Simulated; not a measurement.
# Timings for Si2H8O2: PBE, CCSD(T) and more

Si2H8O2 has 12 atoms, and is taken here as neutral and with spin multiplicity 1. A run at the CCSD(T)/def2-TZVPP level (258 basis functions) took 2.2 min, on 4 threads of an Arm Neoverse V2.

Neighbour distances: Si–O 1.63 to 1.65 Å, Si–H 1.48 to 1.49 Å, O–H 0.96 Å. No bond of normal length joins SiH4O2 and SiH4, which come within 2.99 Å. The geometry need not be a minimum. Single points, run with an electronic-structure code. Hardware for each run: 4 threads of an Arm Neoverse V2.

| Method | Basis | Energy (hartree) | Correlation energy (hartree) | HOMO–LUMO gap (eV) | Wall time | Notes |
| --- | --- | --- | --- | --- | --- | --- |
| LDA | def2-TZVPP (258 functions) | −730.93032 | – | – | 1.1 s |  |
| PBE-D4 | def2-TZVPP (258 functions) | −733.93176 | – | – | 1.7 s |  |
| B97M-V | def2-TZVPP (258 functions) | −734.21179 | – | – | 7.0 s |  |
| r²SCAN-D4 | def2-TZVPP (258 functions) | −734.27745 | – | – | 3.5 s |  |
| HF | STO-3G (36 functions) | −723.53240 | – | – | 0.10 s |  |
| B3LYP-D4 | def2-TZVPP (258 functions) | −734.47483 | – | – | 2.4 s |  |
| PBE0-D4 | def2-TZVPP (258 functions) | −733.99707 | – | 9.12 | 2.7 s |  |
| ωB97M-V | def2-TZVPP (258 functions) | −734.29910 | – | – | 7.5 s |  |
| B2PLYP | def2-TZVPP (258 functions) | −734.06590 | – | – | 4.6 s | 12 frozen orbitals |
| MP2 | def2-QZVPP (494 functions) | −733.27220 | −0.81627 | – | 19 s | 12 frozen orbitals |
| RPA@PBE | def2-TZVPP (258 functions) | −733.66134 | −1.29110 | – | 4.5 s | 12 frozen orbitals |
| CCSD(T) | def2-TZVPP (258 functions) | −733.25985 | −0.83044 | – | 2.2 min | 12 frozen orbitals |

With matching settings and hardware, B2PLYP/def2-TZVPP took about 2.7 times as long as PBE-D4/def2-TZVPP, RPA@PBE/def2-TZVPP about 2.6 times and CCSD(T)/def2-TZVPP about 76 times. No ratio to PBE-D4/def2-TZVPP is drawn for MP2/def2-QZVPP, since the runs differ in settings.

The CCSD(T)/def2-TZVPP run was launched with `dft run in.yaml --threads 4 --pin off --events-out ev --progress --plain --max-ram 9574MiB`.

Each time is the wall time of a single run on a shared host, where other jobs can slow it. The times of the program are those of a development build of December 2026. Unless noted, its times include a search for a lower state from other starts. Results belong to these settings; their convergence is not shown here.
